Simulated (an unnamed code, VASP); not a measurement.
# How long does r²SCAN take for BePd3B?

The system is a crystal of composition BePd3B. A relaxation of cell and atoms at the r²SCAN level (5 atoms, 9×9×9 k mesh) needed 49 s in the unnamed code, on 2 threads of an Arm Neoverse V1, building on an earlier run.

Starting cell: 5 atoms, space group Pm-3m, edges of 3.746 Å, angles of 90°, 10.51 Å³ per atom. Relaxation of cell and atoms, run with the unnamed code. Further output: DOS, Bader charges, populations and fields on a grid. Settings: plane waves to 500 eV with PAW; a 9×9×9 k mesh; no spin polarisation; started from an earlier run. r²SCAN took 49 s on 2 threads of an Arm Neoverse V1. Result: relaxed volume 13.44 Å³/atom, no gap.

Starting cell: 5 atoms, space group Pm-3m, edges of 4.090 Å, angles of 90°, 13.68 Å³ per atom. Relaxation of cell and atoms, computed with VASP 6.6.1. Settings: plane waves to 600 eV with PAW (B, Be, Pd); a 10×10×10 k mesh; no spin polarisation; PBE. Result: relaxed volume 13.70 Å³/atom, no gap.

A busy host probably lengthened the run of PBE.

The r²SCAN run was launched with `dft run input.yaml --threads 2 --pin off --max-ram 2560MiB --backend cpu --events-out ev --progress --plain --runs-dir out`.

Each time is the wall time of a single run on a host shared with other jobs, which makes it rough. The times of the unnamed code are those of a development build of December 2026. Results belong to these settings; their convergence is not shown here.
